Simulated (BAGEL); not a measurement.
# C2H3BClO at 3 levels of theory: results, times and hardware

C2H3BClO (SMILES C#C[BH-](O)Cl) has 8 atoms, and is taken here with a charge of −1 and with spin multiplicity 1. A run at the B3LYP/cc-pVDZ level (89 basis functions) took 8.7 s in BAGEL, on 1 thread of an Arm Neoverse V2. Every run below took under ten seconds.

Neighbour distances include: B–Cl 2.01 Å, B–O 1.44 Å, C–C 1.20 Å, B–C 1.57 Å. Single points, run with BAGEL 1.2.2. Settings: cc-pVDZ (89 functions); density fitting with qzvpp-jkfit. Each run used 1 thread of an Arm Neoverse V2.
- HF: 1.4 s; energy −636.60197 hartree, HOMO–LUMO gap 14.45 eV
- B3LYP: 8.7 s; energy −638.39208 hartree, HOMO–LUMO gap 7.62 eV
- PBE0: 7.8 s; energy −638.01097 hartree, HOMO–LUMO gap 8.14 eV

No ratio to HF is drawn for B3LYP or PBE0, because of a very short run.

The B3LYP run was launched with `BAGEL_NUM_THREADS=1 BAGEL dft.json > dft.out`.

Each time is the wall time of a single run on a shared host, where other jobs can slow it. The results hold for the settings shown, and need not be converged.
